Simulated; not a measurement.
# Timings for Cs3Li2Cl5: PBE and r²SCAN

The system is a crystal of composition Cs3Li2Cl5. A run at the r²SCAN level (10 atoms, 6×6×6 k mesh) finished in 3.5 min, on 2 threads of an Intel Xeon at 2.5 GHz (Skylake/Cascade Lake). Every run below took under five minutes.

Cell: 10 atoms, space group Cm, edges of 4.244, 5.875 and 12.812 Å, angles of 103.3°, 99.5° and 90°, 30.64 Å³ per atom. Single points with forces, stress, Bader charges and fields on a grid, run with an electronic-structure code. Settings: plane waves to 500 eV with PAW; a 6×6×6 k mesh; no spin polarisation. Each one ran with 2 threads of an Intel Xeon at 2.5 GHz (Skylake/Cascade Lake).
- PBE: 3.1 min; gap 5.11 eV, pressure 0.0 GPa, largest force 0.042 eV/Å
- r²SCAN: 3.5 min; gap 5.85 eV, pressure −0.7 GPa, largest force 0.051 eV/Å

No ratio is drawn from the two times, since the runs differ in settings. From PBE to r²SCAN the gap goes from 5.11 to 5.85 eV.

The r²SCAN run was launched with `dft run input.yaml --threads 2 --pin off --max-ram 4096MiB --backend cpu --events-out ev --progress --plain --runs-dir out`.

Each time is the wall time of a single run on a shared host, where other jobs can slow it. The program was a development build of December 2026, and later builds may differ in speed. Gaps are read on the k mesh, which can miss the band edges. Results belong to these settings; their convergence is not shown here.
